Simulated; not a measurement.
# Timings for Li2AgAl: PBE and r²SCAN

The system is a crystal of composition Li2AgAl. A relaxation of cell and atoms at the r²SCAN level (4 atoms, 14×14×14 k mesh) took 78 s, on 1 thread of an Arm Neoverse V2. Every run below took under five minutes.

Starting cell: 4 atoms, space group F-43m, edges of 4.413 Å, angles of 60°, 15.19 Å³ per atom. Relaxations of cell and atoms, computed with an electronic-structure code. Settings: a 14×14×14 k mesh; no spin polarisation.

| Method | Basis | Relaxed volume (Å³/atom) | Gap (eV) | Wall time | Hardware |
| --- | --- | --- | --- | --- | --- |
| PBE | PAW, 420 eV | 15.68 | none | 55 s | 1 thread, Arm Neoverse V1 |
| r²SCAN | PAW, 500 eV | 15.45 | none | 78 s | 1 thread, Arm Neoverse V2 |

No ratio is drawn from the two times, since the runs differ in hardware and settings.

The r²SCAN run was launched with `dft run input.yaml --threads 1 --pin off --max-ram 2560MiB --backend cpu --events-out ev --progress --plain --runs-dir out`.

Times are wall-clock times, each measured once on a host shared with other jobs, which makes it rough. The program was a development build of December 2026, and later builds may differ in speed. Results belong to these settings; their convergence is not shown here.
